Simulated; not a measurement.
# C3H7FSi: results and run times by method

C3H7FSi (SMILES C=C(F)[SiH2]C) has 12 atoms, and is taken here as neutral and with spin multiplicity 1. A run at the CCSD(T)/def2-TZVPP level (264 basis functions) took 3.1 min, on 4 threads of an Arm Neoverse V1.

Neighbour distances include: Si–C 1.87 to 1.88 Å, C–F 1.36 Å, C–C 1.32 Å, Si–H 1.49 Å. Single points, computed with an electronic-structure code. Hardware for each run: 4 threads of an Arm Neoverse V1.

| Method | Basis | Energy (hartree) | Correlation energy (hartree) | HOMO–LUMO gap (eV) | Dipole (D) | Wall time | Notes |
| --- | --- | --- | --- | --- | --- | --- | --- |
| LDA | def2-TZVPP (264 functions) | −505.02309 | – | 5.14 | – | 1.4 s |  |
| BLYP-D4 | def2-TZVPP (264 functions) | −507.89116 | – | 5.17 | – | 2.2 s |  |
| B97M-V | def2-TZVPP (264 functions) | −507.83923 | – | 5.66 | – | 9.0 s |  |
| r²SCAN-D4 | def2-TZVPP (264 functions) | −507.80563 | – | 5.62 | 1.24 | 5.5 s | also forces |
| HSE06-D4 | def2-TZVPP (264 functions) | −507.56763 | – | 6.58 | – | 3.3 s |  |
| PBE0-D4 | def2-TZVPP (264 functions) | −507.58611 | – | 7.37 | – | 3.0 s |  |
| r²SCAN0-D4 | def2-TZVPP (264 functions) | −507.77663 | – | 7.65 | – | 4.8 s |  |
| B2PLYP | def2-TZVPP (264 functions) | −507.65934 | – | – | – | 5.5 s | 9 frozen orbitals |
| MP2 | def2-QZVPP (508 functions) | −507.08690 | −0.93529 | – | – | 24 s | 9 frozen orbitals |
| RPA@PBE | def2-TZVPP (264 functions) | −507.52091 | −1.44830 | – | – | 6.0 s | 9 frozen orbitals |
| CCSD(T) | def2-TZVPP (264 functions) | −507.08559 | −0.95274 | – | – | 3.1 min | 9 frozen orbitals |

On like hardware and at like settings, B2PLYP/def2-TZVPP took about 4.1 times as long as LDA/def2-TZVPP, RPA@PBE/def2-TZVPP about 4.5 times and CCSD(T)/def2-TZVPP about 140 times. No ratio to LDA/def2-TZVPP is drawn for r²SCAN-D4/def2-TZVPP or MP2/def2-QZVPP, since the runs differ in settings.

The CCSD(T)/def2-TZVPP run was launched with `dft run in.yaml --threads 4 --pin off --events-out ev --progress --plain --max-ram 10444MiB`.

Each time is the wall time of a single run on a host shared with other jobs, which makes it rough. The times of the program are those of a development build of December 2026. Unless noted, its times include a search for a lower state from other starts. The results hold for the settings shown, and need not be converged.
